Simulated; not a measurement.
# How long does RPA@PBE take for Ru3Al2?

Ru3Al2 has 5 atoms, and is taken here as neutral and with spin multiplicity 1. A run at the RPA@PBE/def2-TZVP level (194 basis functions) needed 35 s, on 4 threads of an Arm Neoverse V1, building on an earlier run. Every run below took under a minute.

Neighbour distances: Ru–Ru 2.26 to 3.59 Å, Ru–Al 2.45 to 2.55 Å. Single points, run with an electronic-structure code. Settings: no search from other starts. Each one ran with 4 threads of an Arm Neoverse V1.

| Method | Basis | Energy (hartree) | Correlation energy (hartree) | HOMO–LUMO gap (eV) | Dipole (D) | Wall time | Notes |
| --- | --- | --- | --- | --- | --- | --- | --- |
| PBE-D4 | def2-TZVP (194 functions) | −769.48655 | – | 0.17 | 0.30 | 4.8 s | core potential; started from an earlier run; also forces |
| r²SCAN-D4 | def2-TZVP (194 functions) | −769.67925 | – | 0.34 | – | 9.5 s | core potential; started from an earlier run |
| HF | STO-3G (99 functions) | −13670.80291 | – | 6.56 | – | 23 s |  |
| B3LYP-D4 | def2-TZVP (194 functions) | −769.71335 | – | 1.60 | – | 9.0 s | core potential; started from an earlier run |
| PBE0-D4 | def2-TZVP (194 functions) | −769.30040 | – | 1.93 | – | 15 s | core potential; started from an earlier run |
| r²SCANh-D4 | def2-TZVP (194 functions) | −769.57606 | – | 1.02 | – | 14 s | core potential; started from an earlier run |
| RPA@PBE | def2-TZVP (194 functions) | −768.24928 | −2.52851 | – | – | 35 s | 10 frozen orbitals; core potential; started from an earlier run |

No ratio to PBE-D4/def2-TZVP is drawn for the higher levels, since the runs differ in settings.

The RPA@PBE/def2-TZVP run was launched with `dft run in.yaml --threads 4 --pin off --events-out ev --progress --plain --max-ram 4787MiB`.

Each time is the wall time of a single run on a shared host, where other jobs can slow it. The times of the program are those of a development build of December 2026. Results belong to these settings; their convergence is not shown here.
